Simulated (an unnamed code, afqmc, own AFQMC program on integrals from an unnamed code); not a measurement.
# C3H8Ga at 9 levels of theory: results, times and hardware

C3H8Ga has 12 atoms, and is taken here as neutral and with spin multiplicity 2. A run at the CCSD(T)/def2-TZVPP level (253 basis functions) needed 19 s in the unnamed code, on one NVIDIA H100 GPU and 1 thread of an AMD EPYC 7R13 (Zen 3).

Neighbour distances: Ga–C 2.02 Å, C–C 1.52 to 1.53 Å, Ga–H 1.61 Å, C–H 1.10 to 1.11 Å. Single points, computed with the unnamed code. Settings: unrestricted. Each run used one NVIDIA H100 GPU and 1 thread of an AMD EPYC 7R13 (Zen 3).

| Method | Basis | Energy (hartree) | Correlation energy (hartree) | Wall time | Notes |
| --- | --- | --- | --- | --- | --- |
| PBE | def2-TZVP (189 functions) | −2043.50759 | – | 3.7 s |  |
| r²SCAN | def2-TZVP (189 functions) | −2043.88612 | – | 4.3 s |  |
| B3LYP | def2-TZVP (189 functions) | −2044.03486 | – | 3.8 s |  |
| PBE0 | def2-TZVP (189 functions) | −2043.57095 | – | 6.5 s |  |
| ωB97M-V | def2-TZVP (189 functions) | −2043.78909 | – | 11 s |  |
| B2PLYP | def2-TZVP (189 functions) | −2043.43173 | – | 4.6 s | 17 frozen orbitals |
| MP2 | def2-QZVPP (500 functions) | −2042.18276 | −0.63041 | 10 s | 17 frozen orbitals |
| CCSD(T) | def2-TZVPP (253 functions) | −2042.17275 | −0.66623 | 19 s | 17 frozen orbitals |

No ratio to PBE/def2-TZVP is drawn for the higher levels, because of different settings or searches for a lower state.

The geometry is the same as above. Single point, run with afqmc (an in-house AFQMC program). Settings: def2-SVP (114 functions); unrestricted; 23 correlated electrons; integrals made beforehand; AFQMC/CISD (phaseless, with the CISD trial state; statistical error 0.27 millihartree) on one NVIDIA H100 GPU and 2 threads of an AMD EPYC 7R13 (Zen 3). Result: energy −2041.69118 hartree.

The CCSD(T)/def2-TZVPP run was launched with `dft run in.yaml --threads 1 --pin off --events-out ev --progress --plain --max-ram 16896MiB --backend cuda --devices 0, --max-vram 18GiB`.

Each time is the wall time of a single run on a shared host, where other jobs can slow it. Other jobs may have used the GPU too. The times of the unnamed code are those of a development build of December 2026. Unless noted, its times include a search for a lower state from other starts. Results belong to these settings; their convergence is not shown here.
